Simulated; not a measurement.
# W4S6: results and run times by method

W4S6 has 10 atoms, and is taken here with a charge of +1 and with spin multiplicity 4, which need not be its ground state. A run at the MP2/def2-SVP level (236 basis functions) finished in 38 s, on 4 threads of an Arm Neoverse V1, building on an earlier run. Every run below took under five minutes.

Neighbour distances: W–W 2.55 to 2.72 Å, W–S 2.30 to 2.47 Å, S–S 2.04 Å. Single points, run with an electronic-structure code. Settings: unrestricted; no search from other starts; core potential; started from an earlier run. Each run used 4 threads of an Arm Neoverse V1.
- PBE-D4 (def2-TZVP, 382 functions): 38 s; energy −2657.03279 hartree
- r²SCAN-D4 (def2-TZVP, 382 functions): 1.7 min; energy −2657.81021 hartree
- PBE0-D4 (def2-TZVP, 382 functions): 81 s; energy −2656.94863 hartree
- MP2 (def2-SVP, 236 functions; 30 frozen orbitals): 38 s; energy −2652.10716 hartree, correlation energy −2.20240 hartree

No ratio to PBE-D4/def2-TZVP is drawn for r²SCAN-D4/def2-TZVP, PBE0-D4/def2-TZVP or MP2/def2-SVP, because of different settings or a start from an earlier run. ⟨S²⟩ of the unrestricted determinant reaches 5.52, against 3.75 for a pure spin state.

The MP2/def2-SVP run was launched with `dft run in.yaml --threads 4 --pin off --events-out ev --progress --plain --max-ram 6963MiB`.

Each time is the wall time of a single run on a shared host, where other jobs can slow it. The times of the program are those of a development build of December 2026. Results belong to these settings; their convergence is not shown here.
